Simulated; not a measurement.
# MoF5: results and run times by method

MoF5 has 6 atoms, and is taken here with a charge of +1 and with spin multiplicity 1. A run at the PBE0-D4/def2-TZVP level (195 basis functions) needed 2.2 s, on 4 threads of an Arm Neoverse V2.

Neighbour distances: Mo–F 1.80 to 1.87 Å. Single points, computed with an electronic-structure code. Settings: def2-TZVP (195 functions); no search from other starts; core potential. Each one ran with 4 threads of an Arm Neoverse V2.
- PBE-D4 (started from an earlier run): 1.5 s; energy −567.08218 hartree, HOMO–LUMO gap 3.89 eV
- B97M-V (started from an earlier run): 5.5 s; energy −567.30784 hartree, HOMO–LUMO gap 4.32 eV
- PBE0-D4: 2.2 s; energy −566.96213 hartree, HOMO–LUMO gap 6.32 eV

No ratio to PBE-D4 is drawn for B97M-V or PBE0-D4, because of different settings or a start from an earlier run.

The PBE0-D4 run was launched with `dft run in.yaml --threads 4 --pin off --events-out ev --progress --plain --max-ram 4787MiB`.

Each time is the wall time of a single run on a shared host, where other jobs can slow it. The times of the program are those of a development build of December 2026. The results hold for the settings shown, and need not be converged.
